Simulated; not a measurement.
# MgF2: results and run times by method

The system is a periodic cell of composition MgF2. A relaxation of the atoms at the r²SCAN level (24 atoms, 2×2×2 k mesh) finished in 15 s, on 8 threads of an Arm Neoverse V2. Every run below took under a minute.

Starting cell: 24 atoms, space group P1, edges of 6.536, 6.536 and 7.647 Å, angles of 115.3°, 115.3° and 90°, 10.85 Å³ per atom. Relaxation of the atoms, run with an electronic-structure code. Settings: plane waves to 500 eV with PAW; a 2×2×2 k mesh; no spin polarisation. r²SCAN took 15 s on 8 threads of an Arm Neoverse V2. Result: gap 8.07 eV.

Starting cell: 24 atoms, space group P1, edges of 6.560, 6.560 and 7.683 Å, angles of 115.3°, 115.3° and 90°, 10.98 Å³ per atom. Relaxation of the atoms, computed with an electronic-structure code. Settings: plane waves to 420 eV with PAW; a 2×2×2 k mesh; no spin polarisation. PBEsol took 4.0 s on 8 threads of an Intel Xeon 6975P-C (Granite Rapids). Result: gap 6.89 eV.

The r²SCAN run was launched with `dft run input.yaml --threads 8 --pin off --max-ram 14336MiB --backend cpu --events-out ev --progress --plain --runs-dir out`.

Times are wall-clock times, each measured once on a host shared with other jobs, which makes it rough. The times of the program are those of a development build of December 2026. Gaps are read on the k mesh, which can miss the band edges. Results belong to these settings; their convergence is not shown here.
